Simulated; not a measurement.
# The cost of calculations on C2H2GaSn

C2H2GaSn has 6 atoms, and is taken here with a charge of +1 and with spin multiplicity 1. A run at the CCSD(T)/def2-SVP level (96 basis functions) needed 19 s, on 1 thread of an Arm Neoverse V1.

Neighbour distances: Sn–C 2.07 Å, Ga–C 2.22 Å, C–C 1.35 Å, C–H 1.10 to 1.12 Å. Single points, run with an electronic-structure code. Settings: core potential. Each one ran with 1 thread of an Arm Neoverse V1.
- PBE0 (def2-TZVPD, 202 functions; also forces): 16 s; energy −2215.95486 hartree, HOMO–LUMO gap 2.77 eV
- MP2 (def2-TZVPP, 188 functions; 15 frozen orbitals): 13 s; energy −2214.05364 hartree, correlation energy −0.80229 hartree
- CCSD(T) (def2-SVP, 96 functions; 15 frozen orbitals): 19 s; energy −2213.48421 hartree, correlation energy −0.57454 hartree

No ratio to PBE0/def2-TZVPD is drawn for MP2/def2-TZVPP or CCSD(T)/def2-SVP, since the runs differ in settings.

The CCSD(T)/def2-SVP run was launched with `dft run input.yaml --threads 1 --pin off --max-ram 2610MiB --events-out events.jsonl --progress --plain --runs-dir runs`.

Times are wall-clock times, each measured once on a shared host, where other jobs can slow it. The program was a development build of December 2026, and later builds may differ in speed. Unless noted, its times include a search for a lower state from other starts. Results belong to these settings; their convergence is not shown here.
